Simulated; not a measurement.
What PBE and CCSD(T) cost for CH6O2SSi

CH6O2SSi (SMILES CO[SiH](O)S) has 11 atoms, and is taken here as neutral and with spin multiplicity 1. A run at the CCSD(T)/def2-TZVPP level (261 basis functions) took 3.3 min, on 4 threads of an Arm Neoverse V1. Every run below took under five minutes.

Neighbour distances include: Si–S 2.12 Å, Si–O 1.63 to 1.64 Å, C–O 1.41 Å, S–H 1.34 Å. Single points, computed with an electronic-structure code. Each run used 4 threads of an Arm Neoverse V1.

Method     Basis                       Energy (hartree)  Correlation energy (hartree)  HOMO–LUMO gap (eV)  Dipole (D)  Wall time  Notes
PBE-D4     def2-TZVPP (261 functions)  −879.54248        –                             5.90                2.05        2.8 s      also forces
r²SCAN-D4  def2-TZVPP (261 functions)  −879.92805        –                             6.56                2.13        6.0 s      also forces
PBE0-D4    def2-TZVPP (261 functions)  −879.61148        –                             8.12                –           3.6 s
ωB97M-V    def2-TZVPP (261 functions)  −879.96619        –                             12.12               2.13        14 s       also forces
ωB97X-V    def2-TZVPP (261 functions)  −879.90847        –                             12.61               –           9.0 s
B2PLYP     def2-TZVPP (261 functions)  −879.69632        –                             –                   –           6.5 s      13 frozen orbitals
MP2        def2-QZVPP (491 functions)  −878.84289        −1.02425                      –                   –           25 s       13 frozen orbitals
CCSD(T)    def2-TZVPP (261 functions)  −878.81764        −1.02920                      –                   –           3.3 min    13 frozen orbitals

With matching settings and hardware, r²SCAN-D4/def2-TZVPP took about 2.2 times as long as PBE-D4/def2-TZVPP, and ωB97M-V/def2-TZVPP about 4.9 times. No ratio to PBE-D4/def2-TZVPP is drawn for the other higher levels, since the runs differ in settings.

The CCSD(T)/def2-TZVPP run was launched with:
    dft run in.yaml --threads 4 --pin off --events-out ev --progress --plain --max-ram 10444MiB

Each time is the wall time of a single run on a shared host, where other jobs can slow it. The times of the program are those of a development build of December 2026. Unless noted, its times include a search for a lower state from other starts. Results belong to these settings; their convergence is not shown here.
